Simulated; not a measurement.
# Timings for C6H10O2: r²SCAN, CCSD(T) and more

C6H10O2 (SMILES COC1=C(O)CC1C) has 18 atoms, and is taken here as neutral and with spin multiplicity 1. A run at the CCSD(T)/def2-SVP level (162 basis functions) took 3.1 min, on 2 threads of an Intel Xeon at 2.5 GHz (Skylake/Cascade Lake). Every run below took under five minutes.

Neighbour distances: C–O 1.34 to 1.42 Å, C–C 1.35 to 1.58 Å, O–H 0.97 Å, C–H 1.10 to 1.11 Å. Single points, run with an electronic-structure code. Each one ran with 2 threads of an Intel Xeon at 2.5 GHz (Skylake/Cascade Lake).

| Method | Basis | Energy (hartree) | Correlation energy (hartree) | Wall time | Notes |
| --- | --- | --- | --- | --- | --- |
| MP2 | def2-TZVPP (388 functions) | −384.30801 | −1.47350 | 55 s | 8 frozen orbitals |
| CCSD(T) | def2-SVP (162 functions) | −383.69527 | −1.29921 | 3.1 min | 8 frozen orbitals |

No cost ratio is given, since the runs differ in settings.

Another geometry was used too. Neighbour distances: C–O 1.36 to 1.41 Å, C–C 1.33 to 1.56 Å, O–H 0.96 Å, C–H 1.09 Å. Single point, computed with an electronic-structure code. Settings: def2-SVP (162 functions); no search from other starts. r²SCAN-D4 took 6.9 s on 2 threads of an Intel Xeon at 2.5 GHz (Skylake/Cascade Lake). Result: energy −384.53445 hartree, HOMO–LUMO gap 5.44 eV.

The CCSD(T)/def2-SVP run was launched with `dft run input.yaml --threads 2 --pin off --max-ram 5220MiB --events-out events.jsonl --progress --plain --runs-dir runs`.

Each time is the wall time of a single run on a shared host, where other jobs can slow it. The program was a development build of December 2026, and later builds may differ in speed. Unless noted, its times include a search for a lower state from other starts. Results belong to these settings; their convergence is not shown here.
